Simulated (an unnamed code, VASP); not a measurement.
What HSE06 cost for Hf9Se10S8

The system is a slab of composition Hf9Se10S8. A run at the HSE06+SOC level (27 atoms, 2×2×1 k mesh) finished in 5.3 min in the unnamed code, on one NVIDIA H100 GPU and 11 threads of an AMD EPYC 7R13 (Zen 3).

Cell: 27 atoms, edges of 10.980, 10.979 and 18.000 Å, angles of 90°, 90° and 120°. Single point with forces, populations and analysis of states, run with the unnamed code. Settings: plane waves to 420 eV with fully relativistic PAW; a 2×2×1 k mesh; noncollinear spin. HSE06+SOC took 5.3 min on one NVIDIA H100 GPU and 11 threads of an AMD EPYC 7R13 (Zen 3). Result: gap 1.30 eV, largest force 0.162 eV/Å.

The cell is the same as above. Single point with forces and stress, run with VASP 6.6.1. Settings: plane waves to 400 eV with PAW (Hf_pv, S, Se); a 3×3×1 k mesh; no spin polarisation. PBEsol result: gap 0.67 eV, largest force 0.063 eV/Å.

The HSE06+SOC run was launched with:
    dft run in.yaml --threads 11 --pin off --max-ram 112100MiB --runs-dir r --events-out ev --progress --plain --backend cuda --devices 0, --max-vram 75GiB

Each time is the wall time of a single run on a shared host, where other jobs can slow it. Other jobs may have used the GPU too. The times of the unnamed code are those of a development build of December 2026. With spin, its times can include a search for a lower state. Gaps lie between the cell's highest filled and lowest empty level on the k mesh. Results belong to these settings; their convergence is not shown here.
